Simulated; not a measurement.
# Timings for ScCl: PBE, CCSD(T) and more

ScCl has 2 atoms, and is taken here with a charge of +1 and with spin multiplicity 2. A run at the CCSD(T)/def2-QZVPP level (163 basis functions) needed 22 s, on one NVIDIA H100 GPU and 2 threads of an AMD EPYC 7R13 (Zen 3). Every run below took under a minute.

Neighbour distances: Sc–Cl 2.22 Å. Single points, run with an electronic-structure code.

| Method | Basis | Energy (hartree) | Correlation energy (hartree) | Wall time | Hardware | Notes |
| --- | --- | --- | --- | --- | --- | --- |
| BLYP | def2-QZVPP (163 functions) | −1220.74489 | – | 14 s | 1 × NVIDIA H100 + 2 threads, AMD EPYC 7R13 (Zen 3) | unrestricted |
| PBE | def2-QZVPP (163 functions) | −1220.31391 | – | 9.0 s | 1 × NVIDIA H100 + 2 threads, AMD EPYC 7R13 (Zen 3) | unrestricted |
| B97M-V | def2-QZVPP (163 functions) | −1220.41112 | – | 32 s | 1 × NVIDIA H100 + 2 threads, AMD EPYC 7R13 (Zen 3) | unrestricted |
| r²SCAN | def2-QZVPP (163 functions) | −1220.66195 | – | 17 s | 1 × NVIDIA H100 + 2 threads, AMD EPYC 7R13 (Zen 3) | unrestricted |
| HF | def2-QZVPP (163 functions) | −1219.14593 | – | 23 s | 1 thread, AMD EPYC 7R13 (Zen 3) | unrestricted |
| B3LYP | def2-QZVPP (163 functions) | −1220.75702 | – | 8.5 s | 1 × NVIDIA H100 + 2 threads, AMD EPYC 7R13 (Zen 3) | unrestricted |
| PBE0 | def2-QZVPP (163 functions) | −1220.38558 | – | 8.5 s | 1 × NVIDIA H100 + 2 threads, AMD EPYC 7R13 (Zen 3) | unrestricted |
| ωB97M-V | def2-QZVPP (163 functions) | −1220.65900 | – | 19 s | 1 × NVIDIA H100 + 2 threads, AMD EPYC 7R13 (Zen 3) | unrestricted |
| B2PLYP | def2-QZVPP (163 functions) | −1220.37456 | – | 9.5 s | 1 × NVIDIA H100 + 2 threads, AMD EPYC 7R13 (Zen 3) | 14 frozen orbitals; unrestricted |
| RPA@PBE | def2-SVP (49 functions) | −1219.11209 | −0.28942 | 17 s | 1 thread, AMD EPYC 7R13 (Zen 3) | 14 frozen orbitals; unrestricted |
| CCSD(T) | def2-QZVPP (163 functions) | −1219.40658 | −0.26063 | 22 s | 1 × NVIDIA H100 + 2 threads, AMD EPYC 7R13 (Zen 3) | 14 frozen orbitals; unrestricted |
| CCSDT(Q) | def2-SVP (49 functions) | −1219.03415 | −0.17046 | 21 s | 1 thread, AMD EPYC 7R13 (Zen 3) | 14 frozen orbitals; unrestricted |
| CCSDTQ | def2-SVP (49 functions) | −1219.03294 | −0.17055 | 43 s | 1 × NVIDIA H100 + 2 threads, AMD EPYC 7R13 (Zen 3) | 14 frozen orbitals; restricted open-shell |

No ratio to PBE/def2-QZVPP is drawn for the higher levels, because of different hardware or settings or searches for a lower state.

The CCSD(T)/def2-QZVPP run was launched with `dft run in.yaml --threads 2 --pin off --events-out ev --progress --plain --max-ram 24576MiB --backend cuda --devices 0, --max-vram 18GiB`.

Each time is the wall time of a single run on a host shared with other jobs, which makes it rough. Other jobs may have used the GPU too. The times of the program are those of a development build of December 2026. Unless noted, its times include a search for a lower state from other starts. Results belong to these settings; their convergence is not shown here.
